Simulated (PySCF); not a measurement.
# The cost of calculations on C3H8N2Si

C3H8N2Si (SMILES [H]N=C[SiH2]C=NC) has 14 atoms, and is taken here as neutral and with spin multiplicity 1. An NMR calculation at the B3LYP/pcSseg-1 level (149 basis functions) finished in 9.8 s in PySCF, on 1 thread of an Arm Neoverse V2.

Neighbour distances include: Si–C 1.89 to 1.90 Å, C–N 1.27 to 1.43 Å, Si–H 1.49 to 1.50 Å, N–H 1.03 Å. NMR calculations, computed with PySCF 2.14.0 (with in-house routines). Settings: pcSseg-1 (149 functions); density fitting. Hardware for each run: 1 thread of an Arm Neoverse V2.

| Method | Mean C shielding (ppm) | Mean H shielding (ppm) | HOMO–LUMO gap (eV) | Wall time |
| --- | --- | --- | --- | --- |
| KT3 | 51.7 | 25.29 | 3.56 | 16 s |
| PBE | 38.8 | 24.89 | 3.29 | 15 s |
| B3LYP | 36.8 | 25.21 | 5.30 | 9.8 s |
| CAM-B3LYP | 38.1 | 25.16 | 8.33 | 16 s |
| PBE0 | 42.2 | 25.00 | 5.74 | 11 s |

On like hardware and at like settings, PBE0 took about 0.71 times as long as PBE. A ratio under one can come from fewer iterations or a quieter host.

Each time is the wall time of a single run on a shared host, where other jobs can slow it. Results belong to these settings; their convergence is not shown here.
